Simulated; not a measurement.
# Timings for W23S47F: PBE, HSE06 and more

The system is a supercell of composition W23S47F. A run at the HSE06 level (71 atoms, 1×1×1 shifted k mesh) took 72 s, on one NVIDIA H100 GPU and 4 threads of an AMD EPYC 7R13 (Zen 3), building on an earlier run. Every run below took under five minutes.

Cell: 71 atoms, edges of 10.833, 10.833 and 12.165 Å, angles of 90°, 90° and 120°, 17.41 Å³ per atom. Single points with forces, run with an electronic-structure code. Settings: spin-polarised; total moment held. Each one ran with one NVIDIA H100 GPU and 4 threads of an AMD EPYC 7R13 (Zen 3).

| Method | Basis | k mesh | Gap (eV) | Largest force (eV/Å) | Net moment (μB) | Wall time | Notes |
| --- | --- | --- | --- | --- | --- | --- | --- |
| PBE | PAW (an earlier set), 420 eV | 2×2×2 shifted | none | 0.104 | 3.00 | 23 s | started from an earlier run; also populations, field gradients and analysis of states |
| r²SCAN | PAW (an earlier set), 500 eV | 2×2×2 shifted | none | 0.349 | 3.00 | 17 s |  |
| HSE06 | PAW (an earlier set), 420 eV | 1×1×1 shifted | 0.52 | 0.527 | 3.00 | 72 s | started from an earlier run; also populations, field gradients and analysis of states |

No ratio to PBE is drawn for r²SCAN or HSE06, since the runs differ in settings. At one k point in this cell, the results of HSE06 may be off.

Each time is the wall time of a single run on a shared host, where other jobs can slow it. Other jobs may have used the GPU too. The times of the program are those of a development build of December 2026. With spin, its times can include a search for a lower state. Gaps lie between the cell's highest filled and lowest empty level on the k mesh. The results hold for the settings shown, and need not be converged.
